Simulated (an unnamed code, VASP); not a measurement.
Li3TlSe2: results and run times by method

The system is a crystal of composition Li3TlSe2. A relaxation of cell and atoms at the r²SCAN+rVV10 level (6 atoms, 8×8×8 k mesh) took 94 s in the unnamed code, on 2 threads of an AMD EPYC 7R13 (Zen 3).

Starting cell: 6 atoms, space group Immm, edges of 7.000 Å, angles of 147.8°, 138.3° and 53.6°, 20.15 Å³ per atom. Relaxation of cell and atoms, computed with the unnamed code. Settings: plane waves to 500 eV with PAW; an 8×8×8 k mesh; no spin polarisation. r²SCAN+rVV10 took 94 s on 2 threads of an AMD EPYC 7R13 (Zen 3). Result: relaxed volume 20.48 Å³/atom, gap 1.19 eV.

The cell is the same as at the start above. Single point with forces and stress, run with VASP 6.6.1. Settings: plane waves to 750 eV with PAW (Li_sv, Se, Tl_d); a 6×6×6 k mesh; no spin polarisation; PBEsol. Result: gap 0.78 eV, pressure 0.0 GPa, largest force 0.007 eV/Å.

The r²SCAN+rVV10 run was launched with:
    dft run input.yaml --threads 2 --pin off --max-ram 29491MiB --backend cpu --events-out ev --progress --plain --runs-dir out

Times are wall-clock times, each measured once on a host shared with other jobs, which makes it rough. The unnamed code was a development build of December 2026, and later builds may differ in speed. Gaps are read on the k mesh, which can miss the band edges. Results belong to these settings; their convergence is not shown here.
